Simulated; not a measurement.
# Timings for CH3AlBF: PBE, CCSD(T) and more

CH3AlBF has 7 atoms, and is taken here as neutral and with spin multiplicity 1. A run at the CCSD(T)/def2-TZVPP level (177 basis functions) finished in 25 s, on 2 threads of an Arm Neoverse V2. Every run below took under a minute.

Neighbour distances include: Al–F 2.15 Å, Al–C 1.78 Å, Al–B 2.37 Å, B–C 1.37 Å. Single points, run with an electronic-structure code. Settings: def2-TZVPP (177 functions). Hardware for each run: 2 threads of an Arm Neoverse V2.
- PBE-D4: 1.6 s; energy −406.68301 hartree
- r²SCAN-D4: 3.0 s; energy −406.89663 hartree
- B3LYP-D4: 1.9 s; energy −407.04332 hartree
- PBE0-D4: 1.9 s; energy −406.70976 hartree, HOMO–LUMO gap 5.19 eV
- ωB97M-V: 6.5 s; energy −406.93429 hartree
- CCSD(T) (8 frozen orbitals): 25 s; energy −406.26714 hartree, correlation energy −0.64797 hartree

With matching settings and hardware, r²SCAN-D4 took about 1.9 times as long as PBE-D4, ωB97M-V about 4.2 times and CCSD(T) about 16 times.

The CCSD(T) run was launched with `dft run in.yaml --threads 2 --pin off --events-out ev --progress --plain --max-ram 4352MiB`.

Each time is the wall time of a single run on a shared host, where other jobs can slow it. The program was a development build of December 2026, and later builds may differ in speed. Unless noted, its times include a search for a lower state from other starts. The results hold for the settings shown, and need not be converged.
